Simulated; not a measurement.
# The cost of calculations on Ag8InGa7S16

The system is a periodic cell of composition Ag8InGa7S16. A run at the HSE06 level (64 atoms, 1×1×1 shifted k mesh) needed 49 s, on one NVIDIA GB300 GPU and 8 threads of an Arm Neoverse V2. Every run below took under a minute.

Cell: 64 atoms, edges of 11.345, 11.335 and 10.598 Å, angles of 90°, 21.29 Å³ per atom. Single point with forces, populations and analysis of states, computed with an electronic-structure code. Settings: plane waves to 420 eV with PAW; a 1×1×1 shifted k mesh; no spin polarisation; symmetry off. HSE06 took 49 s on one NVIDIA GB300 GPU and 8 threads of an Arm Neoverse V2. Result: gap 2.98 eV, largest force 0.430 eV/Å.

Starting cell: 64 atoms, space group P1, edges of 11.340, 11.340 and 10.595 Å, angles of 90°, 21.29 Å³ per atom. Relaxation of the atoms and part of the cell, run with an electronic-structure code. Further output: populations. Settings: plane waves to 420 eV with PAW; a 1×1×1 shifted k mesh; no spin polarisation; symmetry off. PBEsol took 12 s on one NVIDIA GB300 GPU and 8 threads of an Arm Neoverse V2. Result: relaxed volume 21.29 Å³/atom, gap 1.79 eV.

The HSE06 run was launched with `dft run in.yaml --threads 8 --pin off --max-ram 118750MiB --runs-dir r --events-out ev --progress --plain --backend cuda --devices 0,`.

Times are wall-clock times, each measured once on a shared host, where other jobs can slow it. Other jobs may have used the GPU too. The times of the program are those of a development build of December 2026. Gaps are read on the k mesh, which can miss the band edges. Results belong to these settings; their convergence is not shown here.
